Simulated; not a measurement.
# How long does PBE-QIDH take for CH6NSn?

CH6NSn has 9 atoms, and is taken here with a charge of +1 and with spin multiplicity 1. A run at the PBE-QIDH/def2-TZVP level (148 basis functions) needed 2.2 s, on 4 threads of an Arm Neoverse V2.

Neighbour distances include: Sn–N 2.04 Å, Sn–C 2.16 Å, Sn–H 1.74 Å, N–H 1.01 Å. Single points, computed with an electronic-structure code. Each one ran with 4 threads of an Arm Neoverse V2.

| Method | Basis | Energy (hartree) | Wall time | Notes |
| --- | --- | --- | --- | --- |
| B3LYP | ANO-RCC-VTZP (212 functions) | −6272.84486 | 2.4 min | no search from other starts; also forces |
| PBE-QIDH | def2-TZVP (148 functions) | −310.17357 | 2.2 s | 6 frozen orbitals; core potential |

No ratio is drawn from the two times, since the runs differ in settings.

The PBE-QIDH/def2-TZVP run was launched with `dft run in.yaml --threads 4 --pin off --events-out ev --progress --plain --max-ram 10444MiB`.

Each time is the wall time of a single run on a host shared with other jobs, which makes it rough. The program was a development build of December 2026, and later builds may differ in speed. Unless noted, its times include a search for a lower state from other starts. Results belong to these settings; their convergence is not shown here.
